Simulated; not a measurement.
# How long does CCSD(T) take for Na8P?

Na8P has 9 atoms, and is taken here with a charge of −1 and with spin multiplicity 1. A run at the CCSD(T)/def2-SVPD level (168 basis functions) finished in 4.3 min, on 4 threads of an Arm Neoverse V1, building on an earlier run.

Neighbour distances: Na–P 2.65 to 2.71 Å, Na–Na 3.31 to 4.13 Å. Single points, computed with an electronic-structure code. Settings: no search from other starts. Each one ran with 4 threads of an Arm Neoverse V1.

| Method | Basis | Energy (hartree) | Correlation energy (hartree) | HOMO–LUMO gap (eV) | Wall time | Notes |
| --- | --- | --- | --- | --- | --- | --- |
| LDA | def2-TZVPD (323 functions) | −1631.84005 | – | 0.79 | 6.5 s | started from an earlier run |
| PBE-D4 | def2-TZVPD (323 functions) | −1638.77941 | – | 0.79 | 14 s | started from an earlier run; also forces |
| B97M-V | def2-TZVPD (323 functions) | −1639.43754 | – | 0.78 | 47 s | started from an earlier run |
| r²SCAN-D4 | def2-TZVPD (323 functions) | −1639.56304 | – | 0.92 | 29 s | started from an earlier run |
| HF | STO-3G (81 functions) | −1613.96130 | – | 4.07 | 0.45 s |  |
| LC-ωPBE | def2-TZVPD (323 functions) | −1639.16007 | – | 3.82 | 17 s | started from an earlier run |
| PBE0-D4 | def2-TZVPD (323 functions) | −1638.91142 | – | 1.59 | 31 s | started from an earlier run |
| MP2 | def2-TZVPD (323 functions) | −1637.25869 | −1.59459 | – | 26 s | 13 frozen orbitals; started from an earlier run |
| CCSD(T) | def2-SVPD (168 functions) | −1635.39258 | −0.30447 | – | 4.3 min | 13 frozen orbitals; started from an earlier run |

No ratio to PBE-D4/def2-TZVPD is drawn for the higher levels, since the runs differ in settings. The highest filled level lies above zero in at least one run, where the extra charge is then held only by the finite basis.

The CCSD(T)/def2-SVPD run was launched with `dft run in.yaml --threads 4 --pin off --events-out ev --progress --plain --max-ram 4787MiB`.

Times are wall-clock times, each measured once on a host shared with other jobs, which makes it rough. The program was a development build of December 2026, and later builds may differ in speed. Results belong to these settings; their convergence is not shown here.
